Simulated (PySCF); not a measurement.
# Timings for C5H7AlOSe: PBE0 and B3LYP

C5H7AlOSe (SMILES COc1c[se][c]([AlH2])c1) has 15 atoms, and is taken here as neutral and with spin multiplicity 1. A TDDFT calculation at the B3LYP/def2-SVPD level (244 basis functions) needed 70 s in PySCF, on 1 thread of an Arm Neoverse V2. Every run below took under five minutes.

Neighbour distances include: C–Se 1.85 to 1.88 Å, Al–C 1.97 Å, C–O 1.36 to 1.41 Å, C–C 1.37 to 1.42 Å. TDDFT calculation with polarisability and fields on a grid, run with PySCF 2.14.0 (with in-house routines). Settings: def2-SVPD (244 functions); density fitting. B3LYP (8 singlets and 3 triplets) took 70 s on 1 thread of an Arm Neoverse V2. Result: lowest singlet excitation 3.64 eV, HOMO–LUMO gap 4.12 eV.

The geometry is the same as above. NMR calculation with field gradients, a triplet excitation and fields on a grid, run with PySCF 2.14.0 (with in-house routines). Settings: pcSseg-1 (202 functions); density fitting. PBE0 took 49 s on 1 thread of an Arm Neoverse V2. Result: mean C shielding 54.5 ppm, mean H shielding 26.28 ppm, HOMO–LUMO gap 4.45 eV.

Each time is the wall time of a single run on a host shared with other jobs, which makes it rough. The results hold for the settings shown, and need not be converged.
